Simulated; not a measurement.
C12H8CrO5: results and run times by method

C12H8CrO5 has 26 atoms, and is taken here with a charge of −1 and with spin multiplicity 2. A run at the RPA@PBE/def2-SVP level (309 basis functions) needed 10 s, on one NVIDIA H100 GPU and 2 threads of an AMD EPYC 7R13 (Zen 3), building on an earlier run. Every run below took under a minute.

Neighbour distances: Cr–O 1.57 to 1.88 Å, C–O 1.34 Å, C–C 1.40 to 1.43 Å, C–H 1.10 Å. Single points, run with an electronic-structure code. Settings: unrestricted; no search from other starts. Hardware for each run: one NVIDIA H100 GPU and 2 threads of an AMD EPYC 7R13 (Zen 3).

Method     Basis                      Energy (hartree)  Correlation energy (hartree)  Wall time  Notes
PBE-D4     def2-SVP (309 functions)   −1881.05668       –                             11 s       started from an earlier run
r²SCAN-D4  def2-TZVP (620 functions)  −1882.82947       –                             13 s       density fitting; started from an earlier run
HF         STO-3G (111 functions)     −1855.29558       –                             6.5 s
HSE06-D4   def2-TZVP (620 functions)  −1882.04045       –                             8.0 s      density fitting; started from an earlier run
PBE0-D4    def2-SVP (309 functions)   −1881.00707       –                             9.0 s      started from an earlier run
B2PLYP     def2-TZVP (620 functions)  −1882.43029       –                             18 s       22 frozen orbitals; density fitting; started from an earlier run
MP2        def2-SVP (309 functions)   −1878.67886       −2.76792                      11 s       22 frozen orbitals; started from an earlier run
RPA@PBE    def2-SVP (309 functions)   −1880.05366       −4.43228                      10 s       22 frozen orbitals; started from an earlier run

No ratio to PBE-D4/def2-SVP is drawn for the higher levels, because of different settings or a start from an earlier run. ⟨S²⟩ of the unrestricted determinant reaches 3.35, against 0.75 for a pure spin state.

The RPA@PBE/def2-SVP run was launched with:
    dft run in.yaml --threads 2 --pin off --events-out ev --progress --plain --max-ram 32768MiB --backend cuda --devices 0, --max-vram 18GiB

Times are wall-clock times, each measured once on a shared host, where other jobs can slow it. Other jobs may have used the GPU too. The program was a development build of December 2026, and later builds may differ in speed. Results belong to these settings; their convergence is not shown here.
